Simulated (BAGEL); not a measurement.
# Timings for C4H4O: HF, B3LYP and more

C4H4O (SMILES C=C=CC=O) has 9 atoms, and is taken here as neutral and with spin multiplicity 1. A run at the B3LYP/6-31G* level (78 basis functions) needed 8.4 s in BAGEL, on 1 thread of an Arm Neoverse V1. Every run below took under a minute.

Neighbour distances: C–O 1.20 Å, C–C 1.29 to 1.46 Å, C–H 1.08 to 1.11 Å. Single points, run with BAGEL 1.2.2. Settings: 6-31G* (78 functions); density fitting with qzvpp-jkfit. Hardware for each run: 1 thread of an Arm Neoverse V1.
- HF: 1.2 s; energy −228.58995 hartree, HOMO–LUMO gap 13.31 eV, dipole 4.14 D
- B3LYP: 8.4 s; energy −229.97638 hartree, HOMO–LUMO gap 5.36 eV, dipole 3.56 D
- PBE0: 11 s; energy −229.70434 hartree, HOMO–LUMO gap 5.83 eV, dipole 3.61 D

No ratio to HF is drawn for B3LYP or PBE0, because of a very short run.

The B3LYP run was launched with `BAGEL_NUM_THREADS=1 BAGEL input.json > input.out`.

Each time is the wall time of a single run on a shared host, where other jobs can slow it. Results belong to these settings; their convergence is not shown here.
